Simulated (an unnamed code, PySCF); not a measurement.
C3H6B2F2O at 4 levels of theory: results, times and hardware

C3H6B2F2O (SMILES C=C(BOC)B(F)F) has 14 atoms, and is taken here as neutral and with spin multiplicity 1. A run at the CCSD(T)/def2-SVP level (142 basis functions) finished in 29 s in the unnamed code, on 4 threads of an Arm Neoverse V2.

Neighbour distances include: C–O 1.41 Å, B–F 1.32 to 1.33 Å, B–O 1.35 Å, C–C 1.35 Å. Single points, computed with the unnamed code. Each run used 4 threads of an Arm Neoverse V2.

Method   Basis                       Energy (hartree)  Correlation energy (hartree)  Wall time  Notes
MP2      def2-TZVPP (332 functions)  −441.96028        −1.40329                      6.9 s      8 frozen orbitals
CCSD(T)  def2-SVP (142 functions)    −441.22591        −1.19353                      29 s       8 frozen orbitals

No cost ratio is given, since the runs differ in settings.

Another geometry was used too. Neighbour distances include: C–O 1.41 Å, B–F 1.32 Å, B–O 1.32 Å, C–C 1.34 Å. NMR calculation with field gradients, run with PySCF 2.14.0 (with in-house routines). Settings: pcSseg-1 (166 functions); density fitting; PBE0. Result: mean C shielding 64.2 ppm, mean H shielding 26.36 ppm, HOMO–LUMO gap 6.49 eV.

Another geometry was used too. Neighbour distances include: C–O 1.40 Å, B–F 1.32 to 1.33 Å, B–O 1.32 Å, C–C 1.34 Å. Single point, computed with the unnamed code. Settings: def2-SVP (142 functions); no search from other starts. r²SCAN-D4 took 1.6 s on 4 threads of an Arm Neoverse V2. Result: energy −442.12345 hartree.

The CCSD(T)/def2-SVP run was launched with:
    dft run input.yaml --threads 4 --pin off --max-ram 7830MiB --events-out events.jsonl --progress --plain --runs-dir runs

Times are wall-clock times, each measured once on a shared host, where other jobs can slow it. The times of the unnamed code are those of a development build of December 2026. Unless noted, its times include a search for a lower state from other starts. Results belong to these settings; their convergence is not shown here.
